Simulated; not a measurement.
# Zr3Pb: results and run times by method

The system is a crystal of composition Zr3Pb. A relaxation of cell and atoms at the r²SCAN level (4 atoms, 10×10×10 k mesh) finished in 1.7 min, on 1 thread of an Arm Neoverse V1.

Starting cell: 4 atoms, space group Pm-3m, edges of 4.509 Å, angles of 90°, 22.92 Å³ per atom. Relaxations of cell and atoms, computed with an electronic-structure code. Settings: a 10×10×10 k mesh; no spin polarisation.
- PBE (plane waves to 420 eV with PAW): 58 s on 1 thread of an Intel Xeon Platinum 8259CL (Cascade Lake); relaxed volume 22.98 Å³/atom, no gap
- r²SCAN (plane waves to 500 eV with PAW): 1.7 min on 1 thread of an Arm Neoverse V1; relaxed volume 22.85 Å³/atom, no gap

No cost ratio is given, since the runs differ in hardware and settings.

The r²SCAN run was launched with `dft run input.yaml --threads 1 --pin off --max-ram 3072MiB --backend cpu --events-out ev --progress --plain --runs-dir out`.

Times are wall-clock times, each measured once on a host shared with other jobs, which makes it rough. The program was a development build of December 2026, and later builds may differ in speed. The results hold for the settings shown, and need not be converged.
